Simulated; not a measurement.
# The cost of calculations on Mg2N2

Mg2N2 has 4 atoms, and is taken here as neutral and with spin multiplicity 3, which need not be its ground state. A run at the RPA@PBE/def2-TZVP level (126 basis functions) took 2.2 s, on 4 threads of an Arm Neoverse V2, building on an earlier run.

Neighbour distances: Mg–Mg 2.64 Å, Mg–N 1.97 Å. Single points, run with an electronic-structure code. Settings: unrestricted; no search from other starts. Each run used 4 threads of an Arm Neoverse V2.

| Method | Basis | Energy (hartree) | Correlation energy (hartree) | Wall time | Notes |
| --- | --- | --- | --- | --- | --- |
| PBE-D4 | def2-TZVP (126 functions) | −509.18244 | – | 1.4 s | started from an earlier run |
| B97M-V | def2-TZVP (126 functions) | −509.43012 | – | 24 s | started from an earlier run |
| r²SCAN-D4 | def2-TZVP (126 functions) | −509.43622 | – | 7.5 s | started from an earlier run |
| HF | 6-31G (44 functions) | −507.91616 | – | 0.35 s |  |
| B3LYP-D4 | def2-TZVP (126 functions) | −509.58273 | – | 4.3 s | started from an earlier run |
| CAM-B3LYP-D4 | def2-TZVP (126 functions) | −509.48140 | – | 14 s | started from an earlier run |
| r²SCANh-D4 | def2-TZVP (126 functions) | −509.41766 | – | 9.5 s | started from an earlier run |
| B2PLYP | def2-TZVP (126 functions) | −509.32267 | – | 18 s | 4 frozen orbitals; started from an earlier run |
| MP2 | def2-TZVP (126 functions) | −508.66937 | −0.65162 | 3.0 s | 4 frozen orbitals; started from an earlier run |
| RPA@PBE | def2-TZVP (126 functions) | −509.14935 | −1.24129 | 2.2 s | 4 frozen orbitals; started from an earlier run |

No ratio to PBE-D4/def2-TZVP is drawn for the higher levels, because of a start from an earlier run. ⟨S²⟩ of the unrestricted determinant reaches 3.64, against 2.00 for a pure spin state.

The RPA@PBE/def2-TZVP run was launched with `dft run in.yaml --threads 4 --pin off --events-out ev --progress --plain --max-ram 3916MiB`.

Times are wall-clock times, each measured once on a host shared with other jobs, which makes it rough. The program was a development build of December 2026, and later builds may differ in speed. Results belong to these settings; their convergence is not shown here.
